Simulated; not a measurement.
Timings for HS: PBE, CCSDT(Q) and more

HS has 2 atoms, and is taken here with a charge of −1 and with spin multiplicity 1. A run at the CCSDT(Q)/aug-cc-pVDZ level (36 basis functions) finished in 6.5 s, on 1 thread of an Intel Xeon at 2.5 GHz.

No bond of normal length joins S and H, which come within 1.95 Å. Single points, run with an electronic-structure code. Each run used 1 thread of an Intel Xeon at 2.5 GHz.

Method               Basis                       Energy (hartree)  Correlation energy (hartree)  Wall time  Notes
PBE                  aug-cc-pVDZ (36 functions)  −398.59723        –                             4.1 s      unrestricted
B97M-V               aug-cc-pVDZ (36 functions)  −398.66692        –                             12 s       unrestricted
r²SCAN               aug-cc-pVDZ (36 functions)  −398.73674        –                             4.8 s      unrestricted
HF                   aug-cc-pVDZ (36 functions)  −398.06425        –                             5.5 s      unrestricted
B3LYP                aug-cc-pVDZ (36 functions)  −398.79149        –                             3.2 s      unrestricted
PBE0                 aug-cc-pVDZ (36 functions)  −398.62306        –                             3.2 s      unrestricted
ωB97M-V              aug-cc-pVDZ (36 functions)  −398.73957        –                             7.0 s      unrestricted
B2PLYP               aug-cc-pVDZ (36 functions)  −398.62819        –                             7.0 s      5 frozen orbitals; unrestricted
MP2                  cc-pVTZ-DK (48 functions)   −399.32289        −0.17646                      9.5 s      5 frozen orbitals; unrestricted
RPA@PBE              aug-cc-pVDZ (36 functions)  −398.33812        −0.28941                      8.6 s      5 frozen orbitals; unrestricted
FIC-NEVPT4(SD)(4,4)  6-31G (15 functions)        −398.09790        –                             2.5 s      frozen core; no search from other starts
CCSD(T)              aug-cc-pVDZ (36 functions)  −398.25578        −0.19563                      4.5 s      5 frozen orbitals
CCSDT(Q)             aug-cc-pVDZ (36 functions)  −398.25727        −0.19712                      6.5 s      5 frozen orbitals

No ratio to PBE/aug-cc-pVDZ is drawn for the higher levels, because of different settings or searches for a lower state. The highest filled level lies above zero in at least one run, where the extra charge is then held only by the finite basis. ⟨S²⟩ of the unrestricted determinant reaches 0.35, against 0.00 for a pure spin state. CCSDT(Q)/aug-cc-pVDZ lies 1.49 millihartree below CCSD(T)/aug-cc-pVDZ. A busy host probably lengthened these runs.

The CCSDT(Q)/aug-cc-pVDZ run was launched with:
    dft run in.yaml --threads 1 --pin off --events-out ev --progress --plain --max-ram 2393MiB

Times are wall-clock times, each measured once on a host shared with other jobs, which makes it rough. The times of the program are those of a development build of December 2026. Unless noted, its times include a search for a lower state from other starts. Results belong to these settings; their convergence is not shown here.
